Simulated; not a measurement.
# How long does HSE06 take for TaAl47N48?

The system is a supercell of composition TaAl47N48 with a charge of +1 per cell. A run at the HSE06 level (96 atoms, 1×1×1 shifted k mesh) finished in 28 s, on one NVIDIA GB200 GPU and 8 threads of an Arm Neoverse V2. Every run below took under a minute.

Cell: 96 atoms, edges of 9.341, 10.787 and 9.967 Å, angles of 90°, 10.46 Å³ per atom. Single point with forces, populations and analysis of states, run with an electronic-structure code. Settings: plane waves to 420 eV with PAW; a 1×1×1 shifted k mesh; spin-polarised; symmetry off. HSE06 took 28 s on one NVIDIA GB200 GPU and 8 threads of an Arm Neoverse V2. Result: gap 1.62 eV, largest force 0.269 eV/Å, net moment 1.00 μB.

Starting cell: 96 atoms, edges of 9.341, 10.787 and 9.967 Å, angles of 90°, 10.46 Å³ per atom. Its atoms' positions may differ from those above. Relaxation of the atoms, computed with an electronic-structure code. Further output: populations. Settings: plane waves to 420 eV with PAW; a 1×1×1 shifted k mesh; spin-polarised; symmetry off. PBEsol took 8.1 s on one NVIDIA GB200 GPU and 8 threads of an Arm Neoverse V2. Result: gap 0.27 eV, net moment 1.00 μB.

The HSE06 run was launched with `dft run in.yaml --threads 8 --pin off --max-ram 118750MiB --runs-dir r --events-out ev --progress --plain --backend cuda --devices 0, --max-vram 170GiB`.

Times are wall-clock times, each measured once on a shared host, where other jobs can slow it. Other jobs may have used the GPU too. The times of the program are those of a development build of December 2026. With spin, its times can include a search for a lower state. Gaps lie between the cell's highest filled and lowest empty level on the k mesh. The results hold for the settings shown, and need not be converged.
